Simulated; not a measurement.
# What PBE and B3LYP cost for C2H8OS2Si

C2H8OS2Si (SMILES C[SiH2]OCSS) has 14 atoms, and is taken here as neutral and with spin multiplicity 1. A geometry optimisation at the B3LYP/STO-3G level (50 basis functions) took 14 s, on 1 thread of an AMD EPYC 9R45 (Zen 5). Every run below took under five minutes.

Neighbour distances at the start include: S–S 2.05 Å, Si–O 1.68 Å, C–S 1.85 Å, Si–C 1.87 Å. Geometry optimisations, computed with an electronic-structure code.

| Method | Basis | Energy (hartree) | Dipole (D) | Wall time | Hardware |
| --- | --- | --- | --- | --- | --- |
| PBE-D4 | cc-pVDZ (136 functions) | −1241.48646 | 1.59 | 87 s | 2 threads, Intel Xeon 6975P-C (Granite Rapids) |
| B3LYP | STO-3G (50 functions) | −1227.98635 | 1.47 | 14 s | 1 thread, AMD EPYC 9R45 (Zen 5) |

No ratio is drawn from the two times, since the runs differ in hardware and settings.

The B3LYP/STO-3G run was launched with `dft run input.yaml --threads 1 --pin off --max-ram 2048MiB --backend cpu --events-out ev --progress --plain --runs-dir out`.

Times are wall-clock times, each measured once on a host shared with other jobs, which makes it rough. The times of the program are those of a development build of December 2026. Unless noted, its times include a search for a lower state from other starts. Results belong to these settings; their convergence is not shown here.
